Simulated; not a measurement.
# Timings for C6H4BrFO: r²SCAN, CCSD(T) and more

C6H4BrFO (SMILES Oc1cccc(Br)c1F) has 13 atoms, and is taken here as neutral and with spin multiplicity 1. A run at the CCSD(T)/def2-SVP level (164 basis functions) finished in 2.0 min, on 2 threads of an Intel Xeon at 2.7 GHz.

Neighbour distances include: C–Br 1.89 Å, C–F 1.35 Å, C–O 1.35 Å, C–C 1.39 to 1.40 Å. Single points, run with an electronic-structure code. Hardware for each run: 2 threads of an Intel Xeon at 2.7 GHz.

| Method | Basis | Energy (hartree) | Correlation energy (hartree) | Wall time | Notes |
| --- | --- | --- | --- | --- | --- |
| MP2 | def2-TZVPP (352 functions) | −2978.09245 | −1.69547 | 34 s | 17 frozen orbitals |
| CCSD(T) | def2-SVP (164 functions) | −2977.06275 | −1.45085 | 2.0 min | 17 frozen orbitals |

No ratio is drawn from the two times, since the runs differ in settings.

Another geometry was used too. Neighbour distances include: C–Br 1.90 Å, C–F 1.35 Å, C–O 1.35 Å, C–C 1.38 to 1.40 Å. Single point, computed with an electronic-structure code. Settings: def2-SVP (164 functions); no search from other starts. r²SCAN-D4 took 3.6 s on 2 threads of an Intel Xeon at 2.7 GHz. Result: energy −2979.43251 hartree.

The CCSD(T)/def2-SVP run was launched with `dft run input.yaml --threads 2 --pin off --max-ram 5220MiB --events-out events.jsonl --progress --plain --runs-dir runs`.

Each time is the wall time of a single run on a host shared with other jobs, which makes it rough. The program was a development build of December 2026, and later builds may differ in speed. Unless noted, its times include a search for a lower state from other starts. The results hold for the settings shown, and need not be converged.
